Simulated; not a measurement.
# The cost of calculations on Al3BN4

The system is a periodic cell of composition Al3BN4. A run at the HSE06 level (96 atoms, 1×1×1 shifted k mesh) finished in 56 s, on one NVIDIA H100 GPU and 2 threads of an AMD EPYC 7R13 (Zen 3). Every run below took under a minute.

Cell: 96 atoms, space group P1, edges of 8.933, 10.338 and 9.554 Å, angles of 90°, 9.19 Å³ per atom. Single point with forces, populations and analysis of states, run with an electronic-structure code. Settings: plane waves to 420 eV with PAW; a 1×1×1 shifted k mesh; no spin polarisation; symmetry off. HSE06 took 56 s on one NVIDIA H100 GPU and 2 threads of an AMD EPYC 7R13 (Zen 3). Result: gap 6.24 eV, largest force 0.195 eV/Å.

Starting cell: 96 atoms, space group P1, edges of 8.912, 10.290 and 9.577 Å, angles of 90°, 9.15 Å³ per atom. Relaxation of the atoms and part of the cell, computed with an electronic-structure code. Further output: populations. Settings: plane waves to 420 eV with PAW; a 1×1×1 shifted k mesh; no spin polarisation; symmetry off. PBEsol took 41 s on one NVIDIA H100 GPU and 2 threads of an AMD EPYC 7R13 (Zen 3). Result: relaxed volume 9.19 Å³/atom, gap 4.79 eV.

The HSE06 run was launched with `dft run in.yaml --threads 2 --pin off --max-ram 30400MiB --runs-dir r --events-out ev --progress --plain --backend cuda --devices 0, --max-vram 18GiB`.

Each time is the wall time of a single run on a shared host, where other jobs can slow it. Other jobs may have used the GPU too. The program was a development build of December 2026, and later builds may differ in speed. Gaps are read on the k mesh, which can miss the band edges. The 1×1×1 mesh is coarse, and a denser one would cost more. The results hold for the settings shown, and need not be converged.
